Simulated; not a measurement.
# The cost of calculations on C5H6BF

C5H6BF (SMILES CC1=C(F)C=CB1) has 13 atoms, and is taken here as neutral and with spin multiplicity 1. A run at the r²SCAN-D4/def2-SVP level (128 basis functions) took 2.4 s, on 2 threads of an Intel Xeon Platinum 8259CL (Cascade Lake). Every run below took under ten seconds.

Neighbour distances include: C–F 1.34 Å, C–C 1.34 to 1.49 Å, B–C 1.57 to 1.58 Å, C–H 1.08 to 1.09 Å. Single points, computed with an electronic-structure code. Each run used 2 threads of an Intel Xeon Platinum 8259CL (Cascade Lake).

| Method | Basis | Energy (hartree) | HOMO–LUMO gap (eV) | Wall time | Notes |
| --- | --- | --- | --- | --- | --- |
| r²SCAN-D4 | def2-SVP (128 functions) | −318.35583 | 1.80 | 2.4 s | no search from other starts |
| HF | STO-3G (41 functions) | −312.86784 | – | 0.36 s |  |

No ratio is drawn from the two times, since the runs differ in settings.

The r²SCAN-D4/def2-SVP run was launched with `dft run input.yaml --threads 2 --pin off --max-ram 5220MiB --events-out events.jsonl --progress --plain --runs-dir runs`.

Each time is the wall time of a single run on a host shared with other jobs, which makes it rough. The times of the program are those of a development build of December 2026. Unless noted, its times include a search for a lower state from other starts. Results belong to these settings; their convergence is not shown here.
